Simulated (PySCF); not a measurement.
# What WP04 and PBE0 cost for C6H13As

C6H13As (SMILES C[As](C)CC1CC1) has 20 atoms, and is taken here as neutral and with spin multiplicity 1. An NMR calculation at the PBE0/pcSseg-1 level (208 basis functions) finished in 71 s in PySCF, on 1 thread of an Arm Neoverse N1. Every run below took under five minutes.

Neighbour distances: C–As 1.97 to 1.98 Å, C–C 1.50 Å, C–H 1.09 to 1.10 Å. NMR calculations, computed with PySCF 2.14.0 (with in-house routines). Settings: pcSseg-1 (208 functions); density fitting. Each run used 1 thread of an Arm Neoverse N1.

| Method | Mean C shielding (ppm) | Mean H shielding (ppm) | HOMO–LUMO gap (eV) | Wall time | Notes |
| --- | --- | --- | --- | --- | --- |
| PBE0 | 169.0 | 30.53 | 7.73 | 71 s | continuum solvent, chloroform; also field gradients |
| WP04 | 155.2 | 30.91 | 7.01 | 64 s |  |

No cost ratio is given, since the runs differ in settings.

Times are wall-clock times, each measured once on a host shared with other jobs, which makes it rough. The results hold for the settings shown, and need not be converged.
